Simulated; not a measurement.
# ZnAlSiH5 at 8 levels of theory: results, times and hardware

ZnAlSiH5 has 8 atoms, and is taken here with a charge of +1 and with spin multiplicity 2. A run at the CCSD(T)/def2-TZVPP level (218 basis functions) took 2.7 min, on 4 threads of a virtual AMD Turin. Every run below took under five minutes.

Neighbour distances include: Zn–Si 2.38 Å, Al–Si 2.43 Å, Zn–H 1.56 Å, Si–H 1.50 Å. Single points, computed with an electronic-structure code. Settings: unrestricted. Each run used 4 threads of a virtual AMD Turin.

| Method | Basis | Energy (hartree) | Correlation energy (hartree) | Wall time | Notes |
| --- | --- | --- | --- | --- | --- |
| PBE-D4 | def2-TZVPP (218 functions) | −2313.42981 | – | 5.5 s |  |
| r²SCAN-D4 | def2-TZVPP (218 functions) | −2313.91522 | – | 9.0 s |  |
| B3LYP-D4 | def2-TZVPP (218 functions) | −2314.09520 | – | 7.0 s |  |
| PBE0-D4 | def2-TZVPP (218 functions) | −2313.49753 | – | 8.5 s |  |
| ωB97M-V | def2-TZVPP (218 functions) | −2313.82166 | – | 17 s |  |
| B2PLYP | def2-TZVPP (218 functions) | −2313.45451 | – | 12 s | 19 frozen orbitals |
| MP2 | def2-QZVPP (390 functions) | −2312.04307 | −0.73339 | 44 s | 19 frozen orbitals |
| CCSD(T) | def2-TZVPP (218 functions) | −2311.96206 | −0.71034 | 2.7 min | 19 frozen orbitals |

No ratio to PBE-D4/def2-TZVPP is drawn for the higher levels, because of different settings or searches for a lower state.

Each time is the wall time of a single run on a host shared with other jobs, which makes it rough. The program was a development build of December 2026, and later builds may differ in speed. Unless noted, its times include a search for a lower state from other starts. The results hold for the settings shown, and need not be converged.
